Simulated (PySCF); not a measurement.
# What KT2 and PBE0 cost for C6H7NS

C6H7NS (SMILES CSCC#CCC#N) has 15 atoms, and is taken here as neutral and with spin multiplicity 1. An NMR calculation at the PBE0/pcSseg-1 level (178 basis functions) finished in 20 s in PySCF, on 1 thread of an Arm Neoverse V2. Every run below took under a minute.

Neighbour distances: C–S 1.81 to 1.84 Å, C–N 1.14 Å, C–C 1.20 to 1.45 Å, C–H 1.08 to 1.10 Å. NMR calculations, run with PySCF 2.14.0 (with in-house routines). Settings: density fitting.

| Method | Basis | Mean C shielding (ppm) | Mean H shielding (ppm) | HOMO–LUMO gap (eV) | Wall time | Hardware | Notes |
| --- | --- | --- | --- | --- | --- | --- | --- |
| KT2 | MINI (51 functions) | 181.0 | 27.95 | 4.01 | 10 s | 1 thread, Arm Neoverse V1 | also field gradients and a triplet excitation |
| KT3 | def2-SVP (151 functions) | 145.0 | 29.12 | 4.43 | 14 s | 1 thread, Arm Neoverse V2 |  |
| PBE0 | pcSseg-1 (178 functions) | 129.7 | 28.89 | 6.55 | 20 s | 1 thread, Arm Neoverse V2 | also field gradients |

No ratio to KT2/MINI is drawn for PBE0/pcSseg-1, since the runs differ in hardware and settings.

Each time is the wall time of a single run on a host shared with other jobs, which makes it rough. Results belong to these settings; their convergence is not shown here.
